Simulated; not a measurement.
# The cost of calculations on C2H6OSSi

C2H6OSSi has 11 atoms, and is taken here with a charge of −1 and with spin multiplicity 2. A run at the PBE0-DH/def2-TZVPD level (257 basis functions) finished in 2.7 min, on 4 threads of an Arm Neoverse V1. Every run below took under five minutes.

Neighbour distances include: C–S 1.77 Å, Si–O 1.67 Å, C–O 1.35 Å, C–C 1.33 Å. Single points, computed with an electronic-structure code. Settings: unrestricted. Each one ran with 4 threads of an Arm Neoverse V1.

| Method | Basis | Energy (hartree) | Wall time | Notes |
| --- | --- | --- | --- | --- |
| revPBE0 | cc-pVDZ (108 functions) | −842.46443 | 6.5 s |  |
| PBE0-DH | def2-TZVPD (257 functions) | −842.30408 | 2.7 min | 13 frozen orbitals; also forces |

No cost ratio is given, since the runs differ in settings.

The PBE0-DH/def2-TZVPD run was launched with `dft run in.yaml --threads 4 --pin off --events-out ev --progress --plain --max-ram 10444MiB`.

Times are wall-clock times, each measured once on a host shared with other jobs, which makes it rough. The program was a development build of December 2026, and later builds may differ in speed. Unless noted, its times include a search for a lower state from other starts. The results hold for the settings shown, and need not be converged.
